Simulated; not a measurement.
# How long does HSE06 take for Na2Mg14Si16P32?

The system is a supercell of composition Na2Mg14Si16P32. A run at the HSE06 level (64 atoms, 1×1×1 shifted k mesh) took 17 s, on one NVIDIA GB200 GPU and 8 threads of an Arm Neoverse V2. Every run below took under a minute.

Cell: 64 atoms, edges of 11.466, 11.466 and 10.082 Å, angles of 90°, 20.71 Å³ per atom. Single point with forces, populations and analysis of states, run with an electronic-structure code. Settings: plane waves to 420 eV with PAW; a 1×1×1 shifted k mesh; no spin polarisation; symmetry off. HSE06 took 17 s on one NVIDIA GB200 GPU and 8 threads of an Arm Neoverse V2. Result: largest force 0.072 eV/Å.

At one k point in this cell, the results of HSE06 may be off.

Starting cell: 64 atoms, edges of 11.466, 11.466 and 10.082 Å, angles of 90°, 20.71 Å³ per atom. Its atoms' positions may differ from those above. Relaxation of the atoms, computed with an electronic-structure code. Further output: populations. Settings: plane waves to 420 eV with PAW; a 1×1×1 shifted k mesh; no spin polarisation; symmetry off. PBEsol took 3.8 s on one NVIDIA GB200 GPU and 8 threads of an Arm Neoverse V2. Result: gap 0.10 eV.

The HSE06 run was launched with `dft run in.yaml --threads 8 --pin off --max-ram 118750MiB --runs-dir r --events-out ev --progress --plain --backend cuda --devices 0, --max-vram 170GiB`.

Times are wall-clock times, each measured once on a host shared with other jobs, which makes it rough. Other jobs may have used the GPU too. The times of the program are those of a development build of December 2026. Gaps lie between the cell's highest filled and lowest empty level on the k mesh. Results belong to these settings; their convergence is not shown here.
